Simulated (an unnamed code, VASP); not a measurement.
# Cd3Zn12Te15: PBEsol and HSE06

The system is an interface cell of composition Cd3Zn12Te15. A run at the HSE06 level (30 atoms, 4×4×1 k mesh) needed 58 s in the unnamed code, on one NVIDIA GB300 GPU and 8 threads of an Arm Neoverse V2.

Cell: 30 atoms, edges of 4.589, 4.589 and 51.626 Å, angles of 90°, 90° and 120°. Single point with forces, populations and analysis of states, computed with the unnamed code. Settings: plane waves to 420 eV with PAW; a 4×4×1 k mesh; no spin polarisation. HSE06 took 58 s on one NVIDIA GB300 GPU and 8 threads of an Arm Neoverse V2. Result: gap 1.51 eV, largest force 0.024 eV/Å.

The cell is the same as above. Single point with forces and stress, computed with VASP 6.6.1. Settings: plane waves to 400 eV with PAW (Cd, Te, Zn); a 6×6×1 k mesh; no spin polarisation. PBEsol result: gap 0.64 eV, largest force 0.011 eV/Å.

The HSE06 run was launched with `dft run in.yaml --threads 8 --pin off --max-ram 118750MiB --runs-dir r --events-out ev --progress --plain --backend cuda --devices 0,`.

Each time is the wall time of a single run on a shared host, where other jobs can slow it. Other jobs may have used the GPU too. The times of the unnamed code are those of a development build of December 2026. Gaps lie between the cell's highest filled and lowest empty level on the k mesh. The results hold for the settings shown, and need not be converged.
